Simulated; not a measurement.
# How long does PBE0 take for C31H19F3O5?

C31H19F3O5 has 58 atoms, and is taken here with a charge of +1 and with spin multiplicity 2. A run at the PBE0-D4/def2-SVP level (641 basis functions) finished in 8.5 s, on one NVIDIA H100 GPU and 2 threads of an AMD EPYC 7R13 (Zen 3). Every run below took under ten seconds.

Neighbour distances: C–F 1.31 to 1.35 Å, C–O 1.35 to 1.41 Å, C–C 1.35 to 1.46 Å, C–H 1.09 to 1.10 Å. Single points, computed with an electronic-structure code. Settings: def2-SVP (641 functions); unrestricted; no search from other starts; density fitting. Each one ran with one NVIDIA H100 GPU and 2 threads of an AMD EPYC 7R13 (Zen 3).
- PBE-D4 (started from an earlier run): 6.5 s; energy −1864.69846 hartree
- PBE0-D4: 8.5 s; energy −1864.74223 hartree

No cost ratio is given, since the runs differ in settings.

The PBE0-D4 run was launched with `dft run in.yaml --threads 2 --pin off --events-out ev --progress --plain --max-ram 32768MiB --backend cuda --devices 0, --max-vram 18GiB`.

Times are wall-clock times, each measured once on a host shared with other jobs, which makes it rough. Other jobs may have used the GPU too. The times of the program are those of a development build of December 2026. The results hold for the settings shown, and need not be converged.
